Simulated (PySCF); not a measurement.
# Timings for C7H8OS: X3LYP and PBE0

C7H8OS (SMILES C=C(C)c1ccc(O)s1) has 17 atoms, and is taken here as neutral and with spin multiplicity 1. An NMR calculation at the PBE0/6-311G** level (218 basis functions) finished in 27 s in PySCF, on 1 thread of an AMD EPYC 7R13 (Zen 3).

Neighbour distances include: C–S 1.74 to 1.75 Å, C–O 1.35 Å, C–C 1.33 to 1.50 Å, O–H 0.96 Å. NMR calculations, computed with PySCF 2.14.0 (with in-house routines). Settings: density fitting. Each run used 1 thread of an AMD EPYC 7R13 (Zen 3).
- PBE0 (6-311G**, 218 functions): 27 s; mean C shielding 73.8 ppm, mean H shielding 27.93 ppm, HOMO–LUMO gap 4.87 eV
- X3LYP (pcSseg-1, 200 functions; also fields on a grid): 31 s; mean C shielding 63.3 ppm, mean H shielding 27.67 ppm, HOMO–LUMO gap 4.64 eV

No ratio is drawn from the two times, since the runs differ in settings.

Each time is the wall time of a single run on a host shared with other jobs, which makes it rough. Results belong to these settings; their convergence is not shown here.
